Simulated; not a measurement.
# Timings for CH6GeTe: PBE, CCSD(T) and more

CH6GeTe (SMILES [CH3][GeH2][TeH]) has 9 atoms, and is taken here as neutral and with spin multiplicity 1. A run at the CCSD(T)/def2-TZVPP level (213 basis functions) needed 2.3 min, on 4 threads of an Arm Neoverse V1. Every run below took under five minutes.

Neighbour distances include: Ge–Te 2.56 Å, Ge–C 1.95 Å, Te–H 1.66 Å, Ge–H 1.54 Å. Single points, run with an electronic-structure code. Settings: core potential. Each run used 4 threads of an Arm Neoverse V1.

| Method | Basis | Energy (hartree) | Correlation energy (hartree) | HOMO–LUMO gap (eV) | Dipole (D) | Wall time | Notes |
| --- | --- | --- | --- | --- | --- | --- | --- |
| PBE-D4 | def2-TZVPP (213 functions) | −2386.39806 | – | 3.85 | 1.44 | 2.3 s | also forces |
| r²SCAN-D4 | def2-TZVPP (213 functions) | −2386.85128 | – | 4.31 | 1.52 | 4.4 s | also forces |
| B3LYP-D4 | def2-TZVPP (213 functions) | −2386.93558 | – | 5.22 | 1.44 | 4.1 s | also forces |
| PBE0-D4 | def2-TZVPP (213 functions) | −2386.48320 | – | 5.68 | – | 2.8 s |  |
| ωB97X-V | def2-TZVPP (213 functions) | −2386.56379 | – | 9.84 | – | 7.5 s |  |
| B2PLYP | def2-TZVPP (213 functions) | −2386.19093 | – | – | – | 5.5 s | 14 frozen orbitals |
| MP2 | def2-QZVPP (408 functions) | −2385.16253 | −1.34712 | – | – | 18 s | 14 frozen orbitals |
| CCSD(T) | def2-TZVPP (213 functions) | −2384.71302 | −0.94340 | – | – | 2.3 min | 14 frozen orbitals |

At the same numerical settings on the same kind of machine, r²SCAN-D4/def2-TZVPP took about 2.0 times as long as PBE-D4/def2-TZVPP, and B3LYP-D4/def2-TZVPP about 1.8 times. No ratio to PBE-D4/def2-TZVPP is drawn for the other higher levels, since the runs differ in settings.

The CCSD(T)/def2-TZVPP run was launched with `dft run in.yaml --threads 4 --pin off --events-out ev --progress --plain --max-ram 10444MiB`.

Times are wall-clock times, each measured once on a host shared with other jobs, which makes it rough. The times of the program are those of a development build of December 2026. Unless noted, its times include a search for a lower state from other starts. Results belong to these settings; their convergence is not shown here.
